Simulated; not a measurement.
# Timings for C3H9BrGe: r²SCAN, CCSD(T) and more

C3H9BrGe (SMILES CC(Br)[CH2][GeH3]) has 14 atoms, and is taken here as neutral and with spin multiplicity 1. A run at the CCSD(T)/def2-SVP level (151 basis functions) took 2.3 min, on 2 threads of an Arm Neoverse N1. Every run below took under five minutes.

Neighbour distances include: C–Br 2.00 Å, Ge–C 1.98 Å, C–C 1.52 Å, Ge–H 1.55 Å. Single points, run with an electronic-structure code. Hardware for each run: 2 threads of an Arm Neoverse N1.

| Method | Basis | Energy (hartree) | Correlation energy (hartree) | Wall time | Notes |
| --- | --- | --- | --- | --- | --- |
| MP2 | def2-TZVPP (315 functions) | −4767.73855 | −1.07421 | 29 s | 21 frozen orbitals |
| CCSD(T) | def2-SVP (151 functions) | −4766.93825 | −0.98150 | 2.3 min | 21 frozen orbitals |

No cost ratio is given, since the runs differ in settings.

Another geometry was used too. Neighbour distances include: C–Br 1.97 Å, Ge–C 1.98 Å, C–C 1.51 Å, Ge–H 1.49 to 1.50 Å. Single point, run with an electronic-structure code. Settings: def2-SVP (151 functions); no search from other starts. r²SCAN-D4 took 6.9 s on 2 threads of an Arm Neoverse N1. Result: energy −4770.14043 hartree, HOMO–LUMO gap 6.06 eV.

The CCSD(T)/def2-SVP run was launched with `dft run input.yaml --threads 2 --pin off --max-ram 5220MiB --events-out events.jsonl --progress --plain --runs-dir runs`.

Times are wall-clock times, each measured once on a shared host, where other jobs can slow it. The times of the program are those of a development build of December 2026. Unless noted, its times include a search for a lower state from other starts. The results hold for the settings shown, and need not be converged.
